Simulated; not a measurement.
# AlSi3H8O3Cl at 11 levels of theory: results, times and hardware

AlSi3H8O3Cl has 16 atoms, and is taken here as neutral and with spin multiplicity 1. A run at the CCSD(T)/def2-TZVPP level (415 basis functions) finished in 24 s, on one NVIDIA H100 GPU and 4 threads of an AMD EPYC 7R13 (Zen 3).

Neighbour distances include: Si–Cl 2.13 Å, Al–Cl 2.60 Å, Al–Si 2.76 Å, Si–O 1.60 to 1.62 Å. The geometry need not be a minimum. Single points, computed with an electronic-structure code. Each run used one NVIDIA H100 GPU and 4 threads of an AMD EPYC 7R13 (Zen 3).

| Method | Basis | Energy (hartree) | Correlation energy (hartree) | HOMO–LUMO gap (eV) | Wall time | Notes |
| --- | --- | --- | --- | --- | --- | --- |
| LDA | def2-TZVPP (415 functions) | −1794.42514 | – | – | 7.5 s |  |
| PBE-D4 | def2-TZVPP (415 functions) | −1801.08184 | – | – | 6.0 s |  |
| B97M-V | def2-TZVPP (415 functions) | −1801.64321 | – | – | 12 s |  |
| r²SCAN-D4 | def2-TZVPP (415 functions) | −1801.87120 | – | – | 7.5 s |  |
| B3LYP-D4 | def2-TZVPP (415 functions) | −1802.24291 | – | – | 7.5 s |  |
| PBE0-D4 | def2-TZVPP (415 functions) | −1801.23766 | – | 7.95 | 6.0 s |  |
| ωB97M-V | def2-TZVPP (415 functions) | −1801.94071 | – | – | 9.0 s |  |
| B2PLYP | def2-TZVPP (415 functions) | −1801.36510 | – | – | 7.5 s | 28 frozen orbitals |
| MP2 | def2-QZVPP (761 functions) | −1799.52053 | −1.44059 | – | 11 s | 28 frozen orbitals |
| RPA@PBE | def2-TZVPP (415 functions) | −1800.11586 | −2.21221 | – | 9.5 s | 28 frozen orbitals |
| CCSD(T) | def2-TZVPP (415 functions) | −1799.47017 | −1.45084 | – | 24 s | 28 frozen orbitals |

No ratio to PBE-D4/def2-TZVPP is drawn for the higher levels, because of different settings or a GPU on a shared host.

The CCSD(T)/def2-TZVPP run was launched with `dft run in.yaml --threads 4 --pin off --events-out ev --progress --plain --max-ram 66560MiB --backend cuda --devices 0, --max-vram 37GiB`.

Times are wall-clock times, each measured once on a shared host, where other jobs can slow it. Other jobs may have used the GPU too. The program was a development build of December 2026, and later builds may differ in speed. Unless noted, its times include a search for a lower state from other starts. Results belong to these settings; their convergence is not shown here.
